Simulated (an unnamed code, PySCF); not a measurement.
# How long does CCSD(T) take for GeBrCl?

GeBrCl has 3 atoms, and is taken here as neutral and with spin multiplicity 1. A run at the CCSD(T)/def2-TZVPP level (138 basis functions) took 2.5 s in the unnamed code, on 4 threads of an AMD EPYC 9R45 (Zen 5).

Neighbour distances: Ge–Br 2.34 Å, Ge–Cl 2.18 Å. The geometry need not be a minimum. Single points, run with the unnamed code. Each one ran with 4 threads of an AMD EPYC 9R45 (Zen 5).

| Method | Basis | Energy (hartree) | Correlation energy (hartree) | HOMO–LUMO gap (eV) | Wall time | Notes |
| --- | --- | --- | --- | --- | --- | --- |
| LDA | def2-TZVPP (138 functions) | −5103.26913 | – | – | 0.25 s |  |
| PBE-D4 | def2-TZVPP (138 functions) | −5110.58458 | – | – | 0.35 s |  |
| B97M-V | def2-TZVPP (138 functions) | −5110.48895 | – | – | 1.1 s |  |
| r²SCAN-D4 | def2-TZVPP (138 functions) | −5111.40886 | – | – | 0.70 s |  |
| B3LYP-D4 | def2-TZVPP (138 functions) | −5111.56000 | – | – | 0.55 s |  |
| PBE0-D4 | def2-TZVPP (138 functions) | −5110.75614 | – | 4.78 | 0.50 s |  |
| ωB97M-V | def2-TZVPP (138 functions) | −5111.18637 | – | – | 1.2 s |  |
| B2PLYP | def2-TZVPP (138 functions) | −5110.58403 | – | – | 0.90 s | 23 frozen orbitals |
| MP2 | def2-QZVPP (248 functions) | −5108.77884 | −1.28716 | – | 2.5 s | 23 frozen orbitals |
| RPA@PBE | def2-TZVPP (138 functions) | −5108.38097 | −1.04889 | – | 0.70 s | 23 frozen orbitals |
| CCSD(T) | def2-TZVPP (138 functions) | −5108.11918 | −0.73160 | – | 2.5 s | 23 frozen orbitals |

At the same numerical settings on the same kind of machine, ωB97M-V/def2-TZVPP took about 1.2 times as long as B97M-V/def2-TZVPP, and CCSD(T)/def2-TZVPP about 2.4 times. No ratio to B97M-V/def2-TZVPP is drawn for the other higher levels, because of different settings or a very short run.

Another geometry was used too. Neighbour distances: Ge–Br 2.49 Å, Ge–Cl 2.31 Å. Single points, computed with PySCF 2.14.0. Each one ran with 1 thread of an AMD EPYC (Zen 3).

| Method | Basis | Energy (hartree) | Correlation energy (hartree) | HOMO–LUMO gap (eV) | Notes |
| --- | --- | --- | --- | --- | --- |
| MP2 | ma-def2-TZVP (145 functions) | −5108.06042 | −0.67969 | – | 23 frozen orbitals |
| G₀W₀@M06 | 6-31G* (82 functions) | – | – | 8.22 |  |

The GW gap is that between quasiparticle levels.

The CCSD(T)/def2-TZVPP run was launched with `dft run in.yaml --threads 4 --pin off --events-out ev --progress --plain --max-ram 9574MiB`.

Times are wall-clock times, each measured once on a shared host, where other jobs can slow it. The unnamed code was a development build of December 2026, and later builds may differ in speed. Unless noted, its times include a search for a lower state from other starts. The results hold for the settings shown, and need not be converged.
